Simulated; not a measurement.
Timings for GaGeNH4: r²SCAN and PBE0

GaGeNH4 (SMILES [Ga][NH][GeH3]) has 7 atoms, and is taken here as neutral and with spin multiplicity 3, which need not be its ground state. A run at the PBE0/def2-TZVPD level (181 basis functions) finished in 15 s, on 2 threads of an Intel Xeon Platinum 8259CL (Cascade Lake). Every run below took under a minute.

Neighbour distances: Ge–N 1.84 Å, Ga–N 1.88 Å, Ge–H 1.54 Å, N–H 1.02 Å. Single point, computed with an electronic-structure code. Settings: def2-TZVPD (181 functions); unrestricted. PBE0 took 15 s on 2 threads of an Intel Xeon Platinum 8259CL (Cascade Lake). Result: energy −4058.36296 hartree.

Another geometry was used too. Neighbour distances: Ge–N 1.82 Å, Ga–N 1.93 Å, Ge–H 1.50 to 1.51 Å, N–H 1.02 Å. Single point, run with an electronic-structure code. Settings: def2-SVP (98 functions); unrestricted; no search from other starts. r²SCAN-D4 took 2.7 s on 2 threads of an Intel Xeon Platinum 8259CL (Cascade Lake). Result: energy −4058.32178 hartree.

The PBE0/def2-TZVPD run was launched with:
    dft run input.yaml --threads 2 --pin off --max-ram 4350MiB --events-out events.jsonl --progress --plain --runs-dir runs

Times are wall-clock times, each measured once on a host shared with other jobs, which makes it rough. The program was a development build of December 2026, and later builds may differ in speed. Unless noted, its times include a search for a lower state from other starts. The results hold for the settings shown, and need not be converged.
